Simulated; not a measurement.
# Si2HBr: results and run times by method

Si2HBr (SMILES [SiH]#[Si]Br) has 4 atoms, and is taken here as neutral and with spin multiplicity 3, which need not be its ground state. A run at the CCSD(T)/def2-TZVPP level (146 basis functions) took 2.4 min, on 1 thread of an Intel Xeon Platinum 8259CL (Cascade Lake). Every run below took under five minutes.

Neighbour distances: Si–Br 2.26 Å, Si–Si 2.33 Å, Si–H 1.53 Å. Single point, run with an electronic-structure code. Settings: def2-TZVPP (146 functions); unrestricted. CCSD(T) (19 frozen orbitals) took 2.4 min on 1 thread of an Intel Xeon Platinum 8259CL (Cascade Lake). Result: energy −3151.34602 hartree, correlation energy −0.51709 hartree.

Another geometry was used too. Neighbour distances: Si–Br 2.42 Å, Si–Si 2.28 Å, Si–H 1.52 Å. Single point, run with an electronic-structure code. Settings: def2-SVP (73 functions); unrestricted; no search from other starts. r²SCAN-D4 took 4.8 s on 1 thread of an Intel Xeon Platinum 8259CL (Cascade Lake). Result: energy −3153.09729 hartree.

The CCSD(T)/def2-TZVPP run was launched with `dft run input.yaml --threads 1 --pin off --max-ram 2610MiB --events-out events.jsonl --progress --plain --runs-dir runs`.

Each time is the wall time of a single run on a host shared with other jobs, which makes it rough. The times of the program are those of a development build of December 2026. Unless noted, its times include a search for a lower state from other starts. The results hold for the settings shown, and need not be converged.
